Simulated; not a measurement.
# MgMoH2O5 at 2 levels of theory: results, times and hardware

The system is a periodic cell of composition MgMoH2O5. A run at the r²SCAN level (18 atoms, 4×4×3 k mesh) took 51 s, on 1 thread of an Intel Xeon Platinum 8488C (Sapphire Rapids). Every run below took under a minute.

Cell: 18 atoms, space group P-1, edges of 5.640, 5.804 and 6.879 Å, angles of 100.7°, 95.1° and 106.1°, 11.68 Å³ per atom. Single points with forces, stress, populations and field gradients, computed with an electronic-structure code. Settings: a 4×4×3 k mesh; no spin polarisation. Each run used 1 thread of an Intel Xeon Platinum 8488C (Sapphire Rapids).

| Method | Basis | Gap (eV) | Pressure (GPa) | Largest force (eV/Å) | Wall time | Notes |
| --- | --- | --- | --- | --- | --- | --- |
| PBE | PAW, 420 eV | 4.17 | 4.4 | 0.471 | 23 s |  |
| r²SCAN | PAW, 500 eV | 4.58 | 0.5 | 0.155 | 51 s | also fields on a grid |

No cost ratio is given, since the runs differ in settings.

The r²SCAN run was launched with `dft run input.yaml --threads 1 --pin off --max-ram 2560MiB --backend cpu --events-out ev --progress --plain --runs-dir out`.

Each time is the wall time of a single run on a shared host, where other jobs can slow it. The times of the program are those of a development build of December 2026. Gaps are read on the k mesh, which can miss the band edges. Results belong to these settings; their convergence is not shown here.
